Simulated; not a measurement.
What PBEsol and HSE06 cost for Ga31SbAs32

The system is a supercell of composition Ga31SbAs32 with a charge of −1 per cell. A run at the HSE06 level (64 atoms, 1×1×1 shifted k mesh) needed 83 s, on one NVIDIA GB200 GPU and 8 threads of an Arm Neoverse V2. Every run below took under five minutes.

Cell: 64 atoms, edges of 11.320 Å, angles of 90°, 22.67 Å³ per atom. Single point with forces, populations and analysis of states, computed with an electronic-structure code. Settings: plane waves to 420 eV with PAW; a 1×1×1 shifted k mesh; spin-polarised; symmetry off. HSE06 took 83 s on one NVIDIA GB200 GPU and 8 threads of an Arm Neoverse V2. Result: largest force 0.096 eV/Å.

At one k point in this cell, the results of HSE06 may be off.

Starting cell: 64 atoms, edges of 11.320 Å, angles of 90°, 22.67 Å³ per atom. Its atoms' positions may differ from those above. Relaxation of the atoms, run with an electronic-structure code. Further output: populations. Settings: plane waves to 420 eV with PAW; a 1×1×1 shifted k mesh; spin-polarised; symmetry off. PBEsol took 11 s on one NVIDIA GB200 GPU and 8 threads of an Arm Neoverse V2. Result: gap 0.05 eV, net moment 0.86 μB.

The HSE06 run was launched with:
    dft run in.yaml --threads 8 --pin off --max-ram 118750MiB --runs-dir r --events-out ev --progress --plain --backend cuda --devices 0, --max-vram 170GiB

Times are wall-clock times, each measured once on a host shared with other jobs, which makes it rough. Other jobs may have used the GPU too. The times of the program are those of a development build of December 2026. With spin, its times can include a search for a lower state. Gaps lie between the cell's highest filled and lowest empty level on the k mesh. The results hold for the settings shown, and need not be converged.
